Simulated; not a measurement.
# GeSi16C15: results and run times by method

The system is a supercell of composition GeSi16C15. A run at the HSE06 level (32 atoms, 1×1×1 shifted k mesh) took 12 s, on 8 threads of an Arm Neoverse V1, building on an earlier run.

Cell: 32 atoms, edges of 7.586 Å, angles of 109.5°, 10.50 Å³ per atom. Single points with forces, computed with an electronic-structure code. Settings: a 1×1×1 shifted k mesh; no spin polarisation. Each run used 8 threads of an Arm Neoverse V1.

| Method | Basis | Gap (eV) | Largest force (eV/Å) | Wall time | Notes |
| --- | --- | --- | --- | --- | --- |
| PBE | PAW (an earlier set), 550 eV | 2.82 | 0.022 | 2.4 s |  |
| r²SCAN | PAW (an earlier set), 500 eV | 3.22 | 0.280 | 3.5 s |  |
| HSE06 | PAW (an earlier set), 420 eV | – | 0.097 | 12 s | started from an earlier run; also populations and analysis of states |

No ratio to PBE is drawn for r²SCAN or HSE06, since the runs differ in settings. At one k point in this cell, the results of HSE06 may be off.

The HSE06 run was launched with `dft run input.yaml --threads 8 --pin off --max-ram 19783MiB --backend cpu --events-out ev --progress --plain --runs-dir out`.

Times are wall-clock times, each measured once on a host shared with other jobs, which makes it rough. The program was a development build of December 2026, and later builds may differ in speed. Gaps lie between the cell's highest filled and lowest empty level on the k mesh. The 1×1×1 mesh is coarse, and a denser one would cost more. The results hold for the settings shown, and need not be converged.
